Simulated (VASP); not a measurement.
# What PBE and r²SCAN cost for Zr2Nb2F3

The system is a crystal of composition Zr2Nb2F3. A run at the r²SCAN level (7 atoms, 12×12×12 k mesh) needed 79 min in VASP, with 1 MPI rank on an AMD EPYC (Zen 5).

Cell: 7 atoms, space group R-3m, edges of 5.665 Å, angles of 51.2°, 14.55 Å³ per atom. Single points with forces and stress, computed with VASP 6.6.1. Settings: a 12×12×12 k mesh; no spin polarisation. Hardware for each run: 1 MPI rank on an AMD EPYC (Zen 5).

| Method | Basis | Gap (eV) | Pressure (GPa) | Largest force (eV/Å) | Wall time |
| --- | --- | --- | --- | --- | --- |
| PBE | PAW (F, Nb_sv, Zr_sv), 600 eV | none | −0.2 | 0.004 | 25 min |
| r²SCAN | PAW (F, Nb_sv, Zr_sv), 660 eV | none | −3.2 | 0.197 | 79 min |

No ratio is drawn from the two times, since the runs differ in settings. The time of r²SCAN includes a first step with PBE, which took 19 min.

Each step of the r²SCAN run was launched with `mpirun -np 1 vasp_std > vasp.out`.

Times are wall-clock times, each measured once on a shared host, where other jobs can slow it. Results belong to these settings; their convergence is not shown here.
